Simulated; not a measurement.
# The cost of calculations on C2H6N2

C2H6N2 (SMILES CC.N#N) has 10 atoms, and is taken here as neutral and with spin multiplicity 1. A run at the CCSD(T)/def2-TZVPPD level (250 basis functions) took 48 s, on 4 threads of an Intel Xeon Platinum 8488C (Sapphire Rapids).

Neighbour distances: N–N 1.09 Å, C–C 1.52 Å, C–H 1.09 Å. No bond of normal length joins C2H6 and N2, which come within 3.10 Å. Single points, run with an electronic-structure code. Each run used 4 threads of an Intel Xeon Platinum 8488C (Sapphire Rapids).

| Method | Basis | Energy (hartree) | Correlation energy (hartree) | HOMO–LUMO gap (eV) | Wall time | Notes |
| --- | --- | --- | --- | --- | --- | --- |
| PBE-D4 | def2-TZVPPD (250 functions) | −189.18918 | – | – | 1.1 s |  |
| revPBE-D4 | def2-TZVPPD (250 functions) | −189.39184 | – | – | 1.0 s |  |
| B97M-V | def2-TZVPPD (250 functions) | −189.41211 | – | – | 3.0 s |  |
| r²SCAN-D4 | def2-TZVPPD (250 functions) | −189.31439 | – | – | 1.5 s |  |
| HF | STO-3G (26 functions) | −185.79884 | – | – | 0.10 s |  |
| B3LYP-D4 | def2-TZVPPD (250 functions) | −189.44551 | – | – | 1.4 s |  |
| PBE0-D4 | def2-TZVPPD (250 functions) | −189.20239 | – | 9.08 | 1.2 s |  |
| ωB97M-V | def2-TZVPPD (250 functions) | −189.34832 | – | – | 3.1 s |  |
| B2PLYP | def2-TZVPPD (250 functions) | −189.27785 | – | – | 3.0 s | 4 frozen orbitals |
| MP2 | def2-QZVPPD (450 functions) | −189.04917 | −0.78989 | – | 14 s | 4 frozen orbitals |
| CCSD(T) | def2-TZVPPD (250 functions) | −189.05684 | −0.80576 | – | 48 s | 4 frozen orbitals |

At the same numerical settings on the same kind of machine, ωB97M-V/def2-TZVPPD took about 3.0 times as long as PBE-D4/def2-TZVPPD, B2PLYP/def2-TZVPPD about 2.8 times and CCSD(T)/def2-TZVPPD about 46 times. No ratio to PBE-D4/def2-TZVPPD is drawn for MP2/def2-QZVPPD, since the runs differ in settings.

The CCSD(T)/def2-TZVPPD run was launched with `dft run in.yaml --threads 4 --pin off --events-out ev --progress --plain --max-ram 9574MiB`.

Times are wall-clock times, each measured once on a shared host, where other jobs can slow it. The times of the program are those of a development build of December 2026. Unless noted, its times include a search for a lower state from other starts. The results hold for the settings shown, and need not be converged.
